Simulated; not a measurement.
# Timings for C2H4AuCl: PBE, PBE0 and more

C2H4AuCl has 8 atoms, and is taken here with a charge of +1 and with spin multiplicity 2. A run at the PBE0-D4/def2-TZVP level (163 basis functions) took 7.5 s, on 4 threads of an Intel Xeon Platinum 8259CL (Cascade Lake), building on an earlier run. Every run below took under ten seconds.

Neighbour distances: Au–Cl 2.27 Å, Au–C 2.15 Å, C–C 1.39 Å, C–H 1.10 Å. Single points, run with an electronic-structure code. Settings: def2-TZVP (163 functions); unrestricted; no search from other starts; core potential; started from an earlier run. Hardware for each run: 4 threads of an Intel Xeon Platinum 8259CL (Cascade Lake).
- PBE-D4: 2.5 s; energy −674.04343 hartree
- r²SCAN-D4: 5.5 s; energy −674.27361 hartree
- PBE0-D4: 7.5 s; energy −674.03745 hartree

No ratio to PBE-D4 is drawn for r²SCAN-D4 or PBE0-D4, because of a start from an earlier run.

The PBE0-D4 run was launched with `dft run in.yaml --threads 4 --pin off --events-out ev --progress --plain --max-ram 3916MiB`.

Times are wall-clock times, each measured once on a host shared with other jobs, which makes it rough. The times of the program are those of a development build of December 2026. The results hold for the settings shown, and need not be converged.
